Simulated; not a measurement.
# What r²SCAN and HSE06 cost for BSi52

The system is a supercell of composition BSi52 with a charge of −2 per cell. A run at the HSE06 level (53 atoms, 1×1×1 shifted k mesh) finished in 78 s, on 8 threads of an AMD EPYC 9R45 (Zen 5), building on an earlier run.

Cell: 53 atoms, edges of 11.603 Å, angles of 60°, 20.84 Å³ per atom. Single points with forces, run with an electronic-structure code. Settings: spin-polarised; total moment held. Each one ran with 8 threads of an AMD EPYC 9R45 (Zen 5).

| Method | Basis | k mesh | Gap (eV) | Largest force (eV/Å) | Net moment (μB) | Wall time | Notes |
| --- | --- | --- | --- | --- | --- | --- | --- |
| r²SCAN | PAW (an earlier set), 500 eV | 2×2×2 shifted | none | 0.222 | 1.00 | 35 s |  |
| HSE06 | PAW (an earlier set), 420 eV | 1×1×1 shifted | – | 0.432 | – | 78 s | started from an earlier run; also populations, field gradients and analysis of states |

No cost ratio is given, since the runs differ in settings. At one k point in this cell, the results of HSE06 may be off.

The HSE06 run was launched with `dft run input.yaml --threads 8 --pin off --max-ram 18841MiB --backend cpu --events-out ev --progress --plain --runs-dir out`.

Times are wall-clock times, each measured once on a shared host, where other jobs can slow it. The program was a development build of December 2026, and later builds may differ in speed. With spin, its times can include a search for a lower state. The results hold for the settings shown, and need not be converged.
